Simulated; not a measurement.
The cost of calculations on C5H6Cl2O2

C5H6Cl2O2 (SMILES CC(C=C(Cl)Cl)OC=O) has 15 atoms, and is taken here as neutral and with spin multiplicity 1. A run at the r²SCAN-D4/def2-SVP level (164 basis functions) needed 2.8 s, on 4 threads of an Arm Neoverse V1.

Neighbour distances: C–Cl 1.71 to 1.72 Å, C–O 1.20 to 1.44 Å, C–C 1.33 to 1.53 Å, C–H 1.08 to 1.10 Å. Single points, run with an electronic-structure code. Each run used 4 threads of an Arm Neoverse V1.

Method     Basis                     Energy (hartree)  Wall time  Notes
r²SCAN-D4  def2-SVP (164 functions)  −1264.17770       2.8 s      no search from other starts
HF         STO-3G (59 functions)     −1247.30095       0.32 s

No cost ratio is given, since the runs differ in settings.

The r²SCAN-D4/def2-SVP run was launched with:
    dft run input.yaml --threads 4 --pin off --max-ram 7830MiB --events-out events.jsonl --progress --plain --runs-dir runs

Each time is the wall time of a single run on a shared host, where other jobs can slow it. The program was a development build of December 2026, and later builds may differ in speed. Unless noted, its times include a search for a lower state from other starts. Results belong to these settings; their convergence is not shown here.
